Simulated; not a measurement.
Timings for SnGe49Si4: PBEsol and r²SCAN

The system is a periodic cell of composition SnGe49Si4. A run at the r²SCAN level (54 atoms, 2×2×2 k mesh) needed 41 s, on 12 threads of an AMD EPYC 9R45 (Zen 5). Every run below took under a minute.

Cell: 54 atoms, space group Cm, edges of 12.002 Å, angles of 60°, 22.64 Å³ per atom. Single point with analysis of states, computed with an electronic-structure code. Settings: plane waves to 500 eV with PAW; a 2×2×2 k mesh; no spin polarisation. r²SCAN took 41 s on 12 threads of an AMD EPYC 9R45 (Zen 5). Result: gap 0.51 eV.

Starting cell: 54 atoms, space group Cm, edges of 12.002 Å, angles of 60°, 22.64 Å³ per atom. Relaxation of the atoms, run with an electronic-structure code. Settings: plane waves to 420 eV with PAW; a 2×2×2 k mesh; no spin polarisation. PBEsol took 27 s on 12 threads of an AMD EPYC 9R45 (Zen 5). Result: gap 0.10 eV.

The r²SCAN run was launched with:
    dft run input.yaml --threads 12 --pin off --max-ram 24576MiB --backend cpu --events-out ev --progress --plain --runs-dir out

Each time is the wall time of a single run on a host shared with other jobs, which makes it rough. The program was a development build of December 2026, and later builds may differ in speed. Gaps are read on the k mesh, which can miss the band edges. Results belong to these settings; their convergence is not shown here.
